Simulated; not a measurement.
# C4H2BrClO: results and run times by method

C4H2BrClO (SMILES Clc1cc(Br)co1) has 9 atoms, and is taken here as neutral and with spin multiplicity 1. A run at the CCSD(T)/def2-SVP level (130 basis functions) finished in 91 s, on 2 threads of an AMD EPYC (Zen 3). Every run below took under five minutes.

Neighbour distances include: C–Br 1.88 Å, C–Cl 1.71 Å, C–O 1.35 to 1.36 Å, C–C 1.37 to 1.44 Å. Single points, computed with an electronic-structure code. Each run used 2 threads of an AMD EPYC (Zen 3).
- PBE0 (def2-SVPD, 187 functions; also forces): 28 s; energy −3261.86438 hartree, HOMO–LUMO gap 6.36 eV, dipole 0.24 D
- MP2 (def2-TZVPP, 273 functions; 19 frozen orbitals): 43 s; energy −3260.78508 hartree, correlation energy −1.32109 hartree
- CCSD(T) (def2-SVP, 130 functions; 19 frozen orbitals): 91 s; energy −3259.85726 hartree, correlation energy −1.13001 hartree

No ratio to PBE0/def2-SVPD is drawn for MP2/def2-TZVPP or CCSD(T)/def2-SVP, since the runs differ in settings.

Another geometry was used too. Neighbour distances include: C–Br 1.87 Å, C–Cl 1.70 Å, C–O 1.34 to 1.35 Å, C–C 1.36 to 1.42 Å. Single point, run with an electronic-structure code. Settings: def2-SVP (130 functions); no search from other starts. r²SCAN-D4 took 6.6 s on 2 threads of an AMD EPYC (Zen 3). Result: energy −3262.38729 hartree, HOMO–LUMO gap 4.85 eV.

The CCSD(T)/def2-SVP run was launched with `dft run input.yaml --threads 2 --pin off --max-ram 5220MiB --events-out events.jsonl --progress --plain --runs-dir runs`.

Times are wall-clock times, each measured once on a shared host, where other jobs can slow it. The program was a development build of December 2026, and later builds may differ in speed. Unless noted, its times include a search for a lower state from other starts. The results hold for the settings shown, and need not be converged.
